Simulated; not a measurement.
# What PBE and r²SCAN cost for SrWN3

The system is a periodic cell of composition SrWN3. A relaxation of cell and atoms at the r²SCAN level (10 atoms, 8×6×6 k mesh) took 14 min, on 1 thread of a virtual AMD Turin (Zen 5).

Starting cell: 10 atoms, space group P1, edges of 3.674, 6.354 and 6.648 Å, angles of 110°, 96.4° and 91°, 14.47 Å³ per atom. Relaxations of cell and atoms, run with an electronic-structure code. Settings: no spin polarisation.

| Method | Basis | k mesh | Relaxed volume (Å³/atom) | Gap (eV) | Wall time | Hardware | Notes |
| --- | --- | --- | --- | --- | --- | --- | --- |
| PBE | PAW, 420 eV | 8×6×6 | 14.67 | 1.07 | 29 min | 1 thread, Intel Xeon at 2.5 GHz (Skylake/Cascade Lake) |  |
| PBEsol | PAW, 420 eV | 6×4×4 | 14.08 | 1.10 | 2.2 min | 4 threads, Arm Neoverse V2 | also fields on a grid |
| r²SCAN | PAW, 500 eV | 8×6×6 | 14.36 | 1.37 | 14 min | 1 thread, virtual AMD Turin (Zen 5) | also fields on a grid |

No ratio to PBE is drawn for r²SCAN, since the runs differ in hardware and settings.

The r²SCAN run was launched with `dft run input.yaml --threads 1 --pin off --max-ram 3072MiB --backend cpu --events-out ev --progress --plain --runs-dir out`.

Each time is the wall time of a single run on a host shared with other jobs, which makes it rough. The times of the program are those of a development build of December 2026. Gaps are read on the k mesh, which can miss the band edges. Results belong to these settings; their convergence is not shown here.
